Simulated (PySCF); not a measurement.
# The cost of calculations on C9H14O

C9H14O (SMILES C#CCC(C)(C)CC(C)=O) has 24 atoms, and is taken here as neutral and with spin multiplicity 1. A run at the BHandHLYP/cc-pVDZ level (210 basis functions) needed 20 s in PySCF, on 1 thread of an Arm Neoverse V2. Every run below took under a minute.

Neighbour distances: C–O 1.20 Å, C–C 1.20 to 1.55 Å, C–H 1.06 to 1.10 Å. Single point, computed with PySCF 2.14.0 (with in-house routines). Settings: cc-pVDZ (210 functions); density fitting; continuum solvent, acetone. BHandHLYP took 20 s on 1 thread of an Arm Neoverse V2. Result: energy −426.31163 hartree, HOMO–LUMO gap 9.66 eV, dipole 2.96 D.

Another geometry was used too. Neighbour distances: C–O 1.20 Å, C–C 1.20 to 1.55 Å, C–H 1.05 to 1.09 Å. NMR calculation, computed with PySCF 2.14.0 (with in-house routines). Settings: pcSseg-1 (240 functions); density fitting; continuum solvent, chloroform. KT2 took 41 s on 1 thread of an Arm Neoverse V2. Result: mean C shielding 122.9 ppm, mean H shielding 29.72 ppm, HOMO–LUMO gap 4.35 eV.

Times are wall-clock times, each measured once on a shared host, where other jobs can slow it. The results hold for the settings shown, and need not be converged.
